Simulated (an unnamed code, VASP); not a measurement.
# NaNbS2: results and run times by method

The system is a crystal of composition NaNbS2. A relaxation of cell and atoms at the r²SCAN level (8 atoms, 9×9×2 k mesh) finished in 83 s in the unnamed code, on 2 threads of an Arm Neoverse V1, building on an earlier run.

Starting cell: 8 atoms, space group P6_3/mmc, edges of 3.317, 3.317 and 14.662 Å, angles of 90°, 90° and 60°, 17.46 Å³ per atom. Relaxation of cell and atoms, run with the unnamed code. Further output: DOS, Bader charges, populations and fields on a grid. Settings: plane waves to 500 eV with PAW; a 9×9×2 k mesh; no spin polarisation; started from an earlier run. r²SCAN took 83 s on 2 threads of an Arm Neoverse V1. Result: relaxed volume 17.87 Å³/atom, gap 0.89 eV.

Another cell: 8 atoms, space group P6_3/mmc, edges of 3.366, 3.366 and 14.520 Å, angles of 90°, 90° and 120°, 17.81 Å³ per atom. Single point with forces, stress and populations, run with VASP 6.6.1. Settings: plane waves to 500 eV with PAW (Na_pv, Nb_sv, S); an 8×8×2 k mesh; spin-polarised; PBE+U (U = 1.9 eV on Nb). Result: gap 0.67 eV, pressure 3.0 GPa, largest force 0.284 eV/Å.

The r²SCAN run was launched with `dft run input.yaml --threads 2 --pin off --max-ram 3584MiB --backend cpu --events-out ev --progress --plain --runs-dir out`.

Each time is the wall time of a single run on a shared host, where other jobs can slow it. The times of the unnamed code are those of a development build of December 2026. Gaps are read on the k mesh, which can miss the band edges. The results hold for the settings shown, and need not be converged.
